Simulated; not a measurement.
# InBH2F: results and run times by method

InBH2F has 5 atoms, and is taken here as neutral and with spin multiplicity 2. A run at the CCSD(T)/def2-TZVPP level (140 basis functions) took 1.7 min, on 2 threads of an Arm Neoverse V2. Every run below took under five minutes.

Neighbour distances: In–B 2.23 Å, B–F 1.33 Å, In–H 1.73 Å, B–H 1.20 Å. Single points, computed with an electronic-structure code. Settings: def2-TZVPP (140 functions); unrestricted; core potential. Hardware for each run: 2 threads of an Arm Neoverse V2.

| Method | Energy (hartree) | Correlation energy (hartree) | Wall time | Notes |
| --- | --- | --- | --- | --- |
| PBE-D4 | −315.93563 | – | 2.8 s |  |
| r²SCAN-D4 | −316.08274 | – | 7.0 s |  |
| B3LYP-D4 | −316.15039 | – | 3.8 s |  |
| PBE0-D4 | −315.93790 | – | 3.5 s |  |
| ωB97M-V | −315.97129 | – | 16 s |  |
| CCSD(T) | −315.19685 | −0.65013 | 1.7 min | 6 frozen orbitals |

No ratio to PBE-D4 is drawn for the higher levels, because of different settings or searches for a lower state.

The CCSD(T) run was launched with `dft run in.yaml --threads 2 --pin off --events-out ev --progress --plain --max-ram 4352MiB`.

Times are wall-clock times, each measured once on a host shared with other jobs, which makes it rough. The program was a development build of December 2026, and later builds may differ in speed. Unless noted, its times include a search for a lower state from other starts. The results hold for the settings shown, and need not be converged.
